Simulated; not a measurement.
# How long does r²SCAN take for NaCaSnHS?

NaCaSnHS has 5 atoms, and is taken here as neutral and with spin multiplicity 1. A run at the r²SCAN-D4/def2-SVP level (88 basis functions) took 1.9 s, on 2 threads of an Intel Xeon at 2.7 GHz. Every run below took under ten seconds.

Neighbour distances include: Ca–Sn 2.98 Å, Sn–S 2.30 Å, Na–Sn 3.77 Å, Ca–S 2.68 Å. Single points, computed with an electronic-structure code. Hardware for each run: 2 threads of an Intel Xeon at 2.7 GHz.

| Method | Basis | Energy (hartree) | Wall time | Notes |
| --- | --- | --- | --- | --- |
| r²SCAN-D4 | def2-SVP (88 functions) | −1452.72248 | 1.9 s | no search from other starts; core potential |
| HF | STO-3G (59 functions) | −7186.81871 | 1.2 s |  |

No ratio is drawn from the two times, since the runs differ in settings.

The r²SCAN-D4/def2-SVP run was launched with `dft run input.yaml --threads 2 --pin off --max-ram 4350MiB --events-out events.jsonl --progress --plain --runs-dir runs`.

Times are wall-clock times, each measured once on a host shared with other jobs, which makes it rough. The program was a development build of December 2026, and later builds may differ in speed. Unless noted, its times include a search for a lower state from other starts. Results belong to these settings; their convergence is not shown here.
